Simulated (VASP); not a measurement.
# How long does r²SCAN take for Na15S8?

The system is a supercell of composition Na15S8 with a charge of −1 per cell. A run at the r²SCAN level (23 atoms, 3×3×3 k mesh) needed 45 min in VASP, with 1 MPI rank on an Intel Xeon Platinum 8275CL (Skylake/Cascade Lake).

Cell: 23 atoms, edges of 9.190 Å, angles of 60°, 23.86 Å³ per atom. Single points with forces and stress, computed with VASP 6.6.1. Settings: a 3×3×3 k mesh; no spin polarisation.

| Method | Basis | Largest force (eV/Å) | Wall time | Hardware | Notes |
| --- | --- | --- | --- | --- | --- |
| PBE | PAW (Na_pv, S), 400 eV | 0.008 | 5.5 min | 1 MPI rank, Intel Xeon Platinum 8488C (Sapphire Rapids) |  |
| r²SCAN | PAW (Na_pv, S), 520 eV | 0.031 | 45 min | 1 MPI rank, Intel Xeon Platinum 8275CL (Skylake/Cascade Lake) | also field gradients |

No cost ratio is given, since the runs differ in hardware and settings. The time of r²SCAN includes a first step with PBE, which took 7.7 min.

Each step of the r²SCAN run was launched with `mpirun -np 1 vasp_std > vasp.out`.

Times are wall-clock times, each measured once on a shared host, where other jobs can slow it. Results belong to these settings; their convergence is not shown here.
